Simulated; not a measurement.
# Si2Cl at 4 levels of theory: results, times and hardware

Si2Cl has 3 atoms, and is taken here with a charge of +1 and with spin multiplicity 1. A run at the CCSD(T)/def2-TZVPP level (126 basis functions) took 25 s, on 4 threads of an Arm Neoverse V1, building on an earlier run. Every run below took under a minute.

Neighbour distances: Si–Cl 2.04 Å, Si–Si 2.14 Å. Single points, run with an electronic-structure code. Each one ran with 4 threads of an Arm Neoverse V1.

| Method | Basis | Energy (hartree) | Correlation energy (hartree) | HOMO–LUMO gap (eV) | Wall time | Notes |
| --- | --- | --- | --- | --- | --- | --- |
| PBE-D4 | def2-TZVP (111 functions) | −1038.35447 | – | – | 2.0 s | no search from other starts; started from an earlier run |
| r²SCAN-D4 | def2-TZVP (111 functions) | −1038.73297 | – | – | 3.2 s | no search from other starts; started from an earlier run |
| PBE0-D4 | def2-TZVP (111 functions) | −1038.42972 | – | 1.35 | 6.5 s |  |
| CCSD(T) | def2-TZVPP (126 functions) | −1037.44253 | −0.42110 | – | 25 s | 15 frozen orbitals; no search from other starts; started from an earlier run |

No ratio to PBE-D4/def2-TZVP is drawn for r²SCAN-D4/def2-TZVP, PBE0-D4/def2-TZVP or CCSD(T)/def2-TZVPP, because of different settings or a start from an earlier run.

The CCSD(T)/def2-TZVPP run was launched with `dft run in.yaml --threads 4 --pin off --events-out ev --progress --plain --max-ram 3916MiB`.

Each time is the wall time of a single run on a shared host, where other jobs can slow it. The times of the program are those of a development build of December 2026. Unless noted, its times include a search for a lower state from other starts. Results belong to these settings; their convergence is not shown here.
